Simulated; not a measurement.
# Timings for CH7SSi: PBE, CCSD(T) and more

CH7SSi has 10 atoms, and is taken here with a charge of +1 and with spin multiplicity 1. A run at the CCSD(T)/def2-TZVPP level (213 basis functions) needed 1.7 min, on 2 threads of an Arm Neoverse N1.

Neighbour distances: Si–S 2.05 Å, S–H 1.35 Å, Si–H 1.47 Å, C–H 1.09 to 1.12 Å. No bond of normal length joins CH4 and SiH3S, which come within 2.00 Å. Single points, computed with an electronic-structure code. Settings: def2-TZVPP (213 functions). Each one ran with 2 threads of an Arm Neoverse N1.
- PBE-D4: 4.0 s; energy −729.37626 hartree
- r²SCAN-D4: 8.5 s; energy −729.67690 hartree
- B3LYP-D4: 5.5 s; energy −729.81406 hartree
- PBE0-D4: 6.0 s; energy −729.44674 hartree, HOMO–LUMO gap 6.61 eV
- ωB97M-V: 18 s; energy −729.67249 hartree
- CCSD(T) (11 frozen orbitals): 1.7 min; energy −728.74400 hartree, correlation energy −0.56079 hartree

With matching settings and hardware, r²SCAN-D4 took about 2.1 times as long as PBE-D4, ωB97M-V about 4.5 times and CCSD(T) about 26 times.

The CCSD(T) run was launched with `dft run in.yaml --threads 2 --pin off --events-out ev --progress --plain --max-ram 4352MiB`.

Each time is the wall time of a single run on a host shared with other jobs, which makes it rough. The times of the program are those of a development build of December 2026. Unless noted, its times include a search for a lower state from other starts. The results hold for the settings shown, and need not be converged.
